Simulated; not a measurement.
# The cost of calculations on Hg6Se6

Hg6Se6 has 12 atoms, and is taken here with a charge of −1 and with spin multiplicity 2. A run at the PBE0-D4/def2-TZVP level (546 basis functions) finished in 7.0 s, on one NVIDIA H100 GPU and 2 threads of an AMD EPYC 7R13 (Zen 3).

Neighbour distances: Hg–Se 2.56 Å. No bond of normal length joins Hg3Se3 and Hg3Se3, which come within 3.28 Å. Single points, run with an electronic-structure code. Settings: def2-TZVP (546 functions); unrestricted; no search from other starts; density fitting; core potential. Each one ran with one NVIDIA H100 GPU and 2 threads of an AMD EPYC 7R13 (Zen 3).

| Method | Energy (hartree) | Wall time | Notes |
| --- | --- | --- | --- |
| PBE-D4 | −15328.85148 | 4.6 s | started from an earlier run |
| HF | −15314.54704 | 10 s | started from an earlier run |
| PBE0-D4 | −15329.05393 | 7.0 s |  |

No ratio to PBE-D4 is drawn for PBE0-D4, since the runs differ in settings.

The PBE0-D4 run was launched with `dft run in.yaml --threads 2 --pin off --events-out ev --progress --plain --max-ram 20480MiB --backend cuda --devices 0, --max-vram 18GiB`.

Each time is the wall time of a single run on a shared host, where other jobs can slow it. Other jobs may have used the GPU too. The times of the program are those of a development build of December 2026. The results hold for the settings shown, and need not be converged.
